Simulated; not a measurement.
# The cost of calculations on C3H2Na

C3H2Na (SMILES [CH]1[C]2[CH][Na]12) has 6 atoms, and is taken here as neutral and with spin multiplicity 2. A run at the CCSD(T)/def2-SVP level (67 basis functions) finished in 24 s, on 1 thread of an AMD EPYC (Zen 3).

Neighbour distances: Na–C 2.36 to 2.46 Å, C–C 1.31 Å, C–H 1.09 Å. Single points, computed with an electronic-structure code. Settings: unrestricted. Each one ran with 1 thread of an AMD EPYC (Zen 3).

| Method | Basis | Energy (hartree) | Correlation energy (hartree) | Dipole (D) | Wall time | Notes |
| --- | --- | --- | --- | --- | --- | --- |
| PBE0 | def2-TZVPD (164 functions) | −277.47774 | – | 5.50 | 17 s | also forces |
| MP2 | def2-TZVPP (153 functions) | −277.15064 | −0.60998 | – | 20 s | 4 frozen orbitals |
| CCSD(T) | def2-SVP (67 functions) | −276.76620 | −0.41487 | – | 24 s | 4 frozen orbitals |

No ratio to PBE0/def2-TZVPD is drawn for MP2/def2-TZVPP or CCSD(T)/def2-SVP, since the runs differ in settings. ⟨S²⟩ of the unrestricted determinant reaches 0.91, against 0.75 for a pure spin state.

The CCSD(T)/def2-SVP run was launched with `dft run input.yaml --threads 1 --pin off --max-ram 2610MiB --events-out events.jsonl --progress --plain --runs-dir runs`.

Each time is the wall time of a single run on a shared host, where other jobs can slow it. The times of the program are those of a development build of December 2026. Unless noted, its times include a search for a lower state from other starts. Results belong to these settings; their convergence is not shown here.
